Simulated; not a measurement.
The cost of calculations on C3H4BNO3

C3H4BNO3 (SMILES OB(O)c1cnco1) has 12 atoms, and is taken here as neutral and with spin multiplicity 1. A run at the CCSD(T)/def2-SVP level (132 basis functions) needed 28 s, on 4 threads of an Arm Neoverse V1. Every run below took under a minute.

Neighbour distances include: C–O 1.34 to 1.38 Å, C–N 1.30 to 1.38 Å, B–O 1.36 to 1.37 Å, C–C 1.37 Å. Single points, computed with an electronic-structure code. Each one ran with 4 threads of an Arm Neoverse V1.

Method   Basis                       Energy (hartree)  Correlation energy (hartree)  Wall time  Notes
MP2      def2-TZVPP (304 functions)  −421.39187        −1.46180                      11 s       8 frozen orbitals
CCSD(T)  def2-SVP (132 functions)    −420.67926        −1.24533                      28 s       8 frozen orbitals

No ratio is drawn from the two times, since the runs differ in settings.

Another geometry was used too. Neighbour distances include: C–O 1.33 to 1.36 Å, C–N 1.29 to 1.36 Å, B–O 1.35 Å, C–C 1.37 Å. Single point, run with an electronic-structure code. Settings: def2-SVP (132 functions); no search from other starts. r²SCAN-D4 took 1.6 s on 4 threads of an Arm Neoverse V1. Result: energy −421.56440 hartree.

The CCSD(T)/def2-SVP run was launched with:
    dft run input.yaml --threads 4 --pin off --max-ram 7830MiB --events-out events.jsonl --progress --plain --runs-dir runs

Times are wall-clock times, each measured once on a host shared with other jobs, which makes it rough. The times of the program are those of a development build of December 2026. Unless noted, its times include a search for a lower state from other starts. Results belong to these settings; their convergence is not shown here.
